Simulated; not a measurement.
# GeH2S at 11 levels of theory: results, times and hardware

GeH2S has 4 atoms, and is taken here as neutral and with spin multiplicity 1. A run at the CCSD(T)/def2-TZVPP level (118 basis functions) took 5.5 s, on 2 threads of an Intel Xeon Platinum 8488C (Sapphire Rapids).

Neighbour distances: Ge–S 2.02 Å, Ge–H 1.54 Å. Single points, run with an electronic-structure code. Hardware for each run: 2 threads of an Intel Xeon Platinum 8488C (Sapphire Rapids).

| Method | Basis | Energy (hartree) | Correlation energy (hartree) | HOMO–LUMO gap (eV) | Wall time | Notes |
| --- | --- | --- | --- | --- | --- | --- |
| BLYP-D4 | def2-TZVPP (118 functions) | −2476.46392 | – | – | 0.60 s |  |
| PBE-D4 | def2-TZVPP (118 functions) | −2475.91731 | – | – | 0.60 s |  |
| B97M-V | def2-TZVPP (118 functions) | −2475.91511 | – | – | 2.1 s |  |
| r²SCAN-D4 | def2-TZVPP (118 functions) | −2476.36487 | – | – | 1.2 s |  |
| B3LYP-D4 | def2-TZVPP (118 functions) | −2476.47248 | – | – | 0.90 s |  |
| PBE0-D4 | def2-TZVPP (118 functions) | −2476.00070 | – | 4.28 | 0.85 s |  |
| ωB97M-V | def2-TZVPP (118 functions) | −2476.25665 | – | – | 3.0 s |  |
| PBE-QIDH | def2-TZVPP (118 functions) | −2475.58280 | – | – | 1.9 s | 14 frozen orbitals |
| MP2 | def2-QZVPP (219 functions) | −2474.82008 | −0.69866 | – | 4.7 s | 14 frozen orbitals |
| RPA@PBE | def2-TZVPP (118 functions) | −2474.71463 | −0.68923 | – | 2.0 s | 14 frozen orbitals |
| CCSD(T) | def2-TZVPP (118 functions) | −2474.52884 | −0.46102 | – | 5.5 s | 14 frozen orbitals |

At the same numerical settings on the same kind of machine, PBE-QIDH/def2-TZVPP took about 0.89 times as long as B97M-V/def2-TZVPP, RPA@PBE/def2-TZVPP about as long and CCSD(T)/def2-TZVPP about 2.6 times. A ratio under one can come from fewer iterations or a quieter host. No ratio to B97M-V/def2-TZVPP is drawn for B3LYP-D4/def2-TZVPP, PBE0-D4/def2-TZVPP or MP2/def2-QZVPP, because of different settings or a very short run.

The CCSD(T)/def2-TZVPP run was launched with `dft run in.yaml --threads 2 --pin off --events-out ev --progress --plain --max-ram 4352MiB`.

Each time is the wall time of a single run on a shared host, where other jobs can slow it. The program was a development build of December 2026, and later builds may differ in speed. Unless noted, its times include a search for a lower state from other starts. Results belong to these settings; their convergence is not shown here.
